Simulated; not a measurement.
# C2H5MgSi: results and run times by method

C2H5MgSi has 9 atoms, and is taken here with a charge of +1 and with spin multiplicity 1. A run at the r²SCAN-D4/def2-SVP level (89 basis functions) needed 1.6 s, on 2 threads of an Arm Neoverse V2.

Neighbour distances include: Si–C 1.93 Å, Mg–C 2.33 Å, C–C 1.55 Å, Mg–H 1.55 Å. Single points, run with an electronic-structure code. Each one ran with 2 threads of an Arm Neoverse V2.

| Method | Basis | Energy (hartree) | Wall time | Notes |
| --- | --- | --- | --- | --- |
| r²SCAN-D4 | def2-SVP (89 functions) | −568.13047 | 1.6 s | no search from other starts |
| HF | STO-3G (33 functions) | −560.24755 | 0.10 s |  |

No ratio is drawn from the two times, since the runs differ in settings.

The r²SCAN-D4/def2-SVP run was launched with `dft run input.yaml --threads 2 --pin off --max-ram 4350MiB --events-out events.jsonl --progress --plain --runs-dir runs`.

Each time is the wall time of a single run on a shared host, where other jobs can slow it. The program was a development build of December 2026, and later builds may differ in speed. Unless noted, its times include a search for a lower state from other starts. The results hold for the settings shown, and need not be converged.
